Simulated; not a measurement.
# What PBE and CCSD(T) cost for CH7NSSi

CH7NSSi (SMILES NC([SiH3])S) has 11 atoms, and is taken here as neutral and with spin multiplicity 1. A run at the CCSD(T)/def2-TZVPP level (244 basis functions) took 2.4 min, on 4 threads of an Arm Neoverse N1. Every run below took under five minutes.

Neighbour distances include: C–S 1.81 Å, Si–C 1.89 Å, C–N 1.45 Å, S–H 1.34 Å. Single points, computed with an electronic-structure code. Hardware for each run: 4 threads of an Arm Neoverse N1.

| Method | Basis | Energy (hartree) | Correlation energy (hartree) | HOMO–LUMO gap (eV) | Dipole (D) | Wall time | Notes |
| --- | --- | --- | --- | --- | --- | --- | --- |
| PBE-D4 | def2-TZVPP (244 functions) | −784.35687 | – | 4.72 | 1.57 | 3.7 s | also forces |
| r²SCAN-D4 | def2-TZVPP (244 functions) | −784.68813 | – | 5.32 | 1.63 | 7.5 s | also forces |
| B3LYP-D4 | def2-TZVPP (244 functions) | −784.85808 | – | 6.42 | 1.58 | 7.0 s | also forces |
| PBE0-D4 | def2-TZVPP (244 functions) | −784.42978 | – | 6.88 | – | 4.5 s |  |
| ωB97X-V | def2-TZVPP (244 functions) | −784.66538 | – | 11.26 | – | 12 s |  |
| B2PLYP | def2-TZVPP (244 functions) | −784.46439 | – | – | – | 8.0 s | 12 frozen orbitals |
| MP2 | def2-QZVPP (464 functions) | −783.67650 | −0.75098 | – | – | 30 s | 12 frozen orbitals |
| CCSD(T) | def2-TZVPP (244 functions) | −783.68383 | −0.78350 | – | – | 2.4 min | 12 frozen orbitals |

At the same numerical settings on the same kind of machine, r²SCAN-D4/def2-TZVPP took about 2.0 times as long as PBE-D4/def2-TZVPP, and B3LYP-D4/def2-TZVPP about 1.9 times. No ratio to PBE-D4/def2-TZVPP is drawn for the other higher levels, since the runs differ in settings.

The CCSD(T)/def2-TZVPP run was launched with `dft run in.yaml --threads 4 --pin off --events-out ev --progress --plain --max-ram 10444MiB`.

Each time is the wall time of a single run on a shared host, where other jobs can slow it. The program was a development build of December 2026, and later builds may differ in speed. Unless noted, its times include a search for a lower state from other starts. Results belong to these settings; their convergence is not shown here.
